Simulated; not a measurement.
# The cost of calculations on Hf8CO14

The system is a supercell of composition Hf8CO14 with a charge of −1 per cell. A run at the HSE06 level (23 atoms, 1×1×1 shifted k mesh) took 35 s, on one NVIDIA H100 GPU and 2 threads of an AMD EPYC 7R13 (Zen 3), building on an earlier run. Every run below took under a minute.

Cell: 23 atoms, edges of 7.471, 6.784 and 7.336 Å, angles of 63.8°, 65.7° and 61.7°, 12.35 Å³ per atom. Single points with forces, run with an electronic-structure code. Settings: a 1×1×1 shifted k mesh; spin-polarised; total moment held. Each one ran with one NVIDIA H100 GPU and 2 threads of an AMD EPYC 7R13 (Zen 3).

| Method | Basis | Gap (eV) | Largest force (eV/Å) | Net moment (μB) | Wall time | Notes |
| --- | --- | --- | --- | --- | --- | --- |
| PBE | PAW (an earlier set), 550 eV | 0.82 | 0.012 | 1.00 | 2.7 s |  |
| r²SCAN | PAW (an earlier set), 500 eV | 1.18 | 0.193 | 1.00 | 7.6 s |  |
| HSE06 | PAW (an earlier set), 420 eV | 1.73 | 0.289 | 1.00 | 35 s | started from an earlier run; also populations, field gradients and analysis of states |

No ratio to PBE is drawn for r²SCAN or HSE06, since the runs differ in settings. At one k point in this cell, the results of HSE06 may be off.

Times are wall-clock times, each measured once on a shared host, where other jobs can slow it. Other jobs may have used the GPU too. The program was a development build of December 2026, and later builds may differ in speed. With spin, its times can include a search for a lower state. Gaps lie between the cell's highest filled and lowest empty level on the k mesh. The 1×1×1 mesh is coarse, and a denser one would cost more. Results belong to these settings; their convergence is not shown here.
